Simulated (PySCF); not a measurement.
# C8H6O2 at 2 levels of theory: results, times and hardware

C8H6O2 (SMILES O=C1OCc2ccccc21) has 16 atoms, and is taken here as neutral and with spin multiplicity 1. A TDDFT calculation at the B3LYP/def2-SVPD level (254 basis functions) took 52 s in PySCF, on 1 thread of an Arm Neoverse V2.

Neighbour distances: C–O 1.19 to 1.42 Å, C–C 1.39 to 1.50 Å, C–H 1.09 to 1.10 Å. TDDFT calculation with polarisability, run with PySCF 2.14.0 (with in-house routines). Settings: def2-SVPD (254 functions); density fitting; continuum solvent, dimethylsulfoxide. B3LYP (6 singlets) took 52 s on 1 thread of an Arm Neoverse V2. Result: lowest singlet excitation 4.89 eV, HOMO–LUMO gap 5.66 eV.

The geometry is the same as above. NMR calculation, computed with PySCF 2.14.0 (with in-house routines). Settings: pcSseg-1 (200 functions); density fitting; continuum solvent, dimethylsulfoxide. PBE0 took 30 s on 1 thread of an Arm Neoverse V2. Result: mean C shielding 51.1 ppm, mean H shielding 24.05 ppm, HOMO–LUMO gap 6.14 eV.

Times are wall-clock times, each measured once on a host shared with other jobs, which makes it rough. Results belong to these settings; their convergence is not shown here.
